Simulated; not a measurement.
What LDA and CCSD(T) cost for InGeSiH7O

InGeSiH7O has 11 atoms, and is taken here as neutral and with spin multiplicity 1. A run at the CCSD(T)/def2-SVP level (125 basis functions) needed 13 s, on 4 threads of an Arm Neoverse V2. Every run below took under a minute.

Neighbour distances include: In–Si 2.61 Å, In–O 2.37 Å, Ge–Si 2.38 Å, Ge–O 1.85 Å. Single points, run with an electronic-structure code. Settings: core potential. Each one ran with 4 threads of an Arm Neoverse V2.

Method     Basis                       Energy (hartree)  Correlation energy (hartree)  HOMO–LUMO gap (eV)  Dipole (D)  Wall time  Notes
LDA        def2-TZVPP (269 functions)  −2630.89556       –                             3.64                –           1.5 s
BLYP-D4    def2-TZVPP (269 functions)  −2636.11994       –                             3.71                –           2.9 s
B97M-V     def2-TZVPP (269 functions)  −2635.64865       –                             4.10                –           12 s
r²SCAN-D4  def2-TZVPP (269 functions)  −2636.12287       –                             4.23                2.14        6.5 s      also forces
BHLYP-D4   def2-TZVPP (269 functions)  −2635.99559       –                             7.00                –           4.3 s
HSE06-D4   def2-TZVPP (269 functions)  −2635.64966       –                             4.70                –           4.8 s
PBE0-D4    def2-TZVPP (269 functions)  −2635.66197       –                             5.44                –           4.5 s
PBE-QIDH   def2-TZVPP (269 functions)  −2635.02763       –                             –                   –           8.0 s      19 frozen orbitals
MP2        def2-TZVPP (269 functions)  −2633.43354       −0.92752                      –                   –           4.7 s      19 frozen orbitals
RPA@PBE    def2-TZVPP (269 functions)  −2633.90823       −1.48499                      –                   –           7.0 s      19 frozen orbitals
CCSD(T)    def2-SVP (125 functions)    −2632.72095       −0.68326                      –                   –           13 s       19 frozen orbitals

At the same numerical settings on the same kind of machine, PBE-QIDH/def2-TZVPP took about 5.3 times as long as LDA/def2-TZVPP, MP2/def2-TZVPP about 3.1 times and RPA@PBE/def2-TZVPP about 4.7 times. No ratio to LDA/def2-TZVPP is drawn for r²SCAN-D4/def2-TZVPP or CCSD(T)/def2-SVP, since the runs differ in settings.

The CCSD(T)/def2-SVP run was launched with:
    dft run in.yaml --threads 4 --pin off --events-out ev --progress --plain --max-ram 10444MiB

Times are wall-clock times, each measured once on a host shared with other jobs, which makes it rough. The times of the program are those of a development build of December 2026. Unless noted, its times include a search for a lower state from other starts. Results belong to these settings; their convergence is not shown here.
